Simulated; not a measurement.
# ZnSi2ClF2 at 2 levels of theory: results, times and hardware

ZnSi2ClF2 has 6 atoms, and is taken here with a charge of +1 and with spin multiplicity 1. A run at the r²SCAN-D4/def2-SVP level (113 basis functions) needed 2.3 s, on 2 threads of an Intel Xeon Platinum 8259CL (Cascade Lake). Every run below took under ten seconds.

Neighbour distances: Zn–Si 2.59 Å, Si–Cl 1.99 Å, Si–Si 2.35 Å, Si–F 1.60 to 1.62 Å. Single points, run with an electronic-structure code. Each one ran with 2 threads of an Intel Xeon Platinum 8259CL (Cascade Lake).
- r²SCAN-D4 (def2-SVP, 113 functions; no search from other starts): 2.3 s; energy −3017.16597 hartree, HOMO–LUMO gap 2.07 eV
- HF (STO-3G, 55 functions): 3.3 s; energy −2979.01896 hartree

No ratio is drawn from the two times, since the runs differ in settings.

The r²SCAN-D4/def2-SVP run was launched with `dft run input.yaml --threads 2 --pin off --max-ram 4350MiB --events-out events.jsonl --progress --plain --runs-dir runs`.

Each time is the wall time of a single run on a host shared with other jobs, which makes it rough. The program was a development build of December 2026, and later builds may differ in speed. Unless noted, its times include a search for a lower state from other starts. The results hold for the settings shown, and need not be converged.
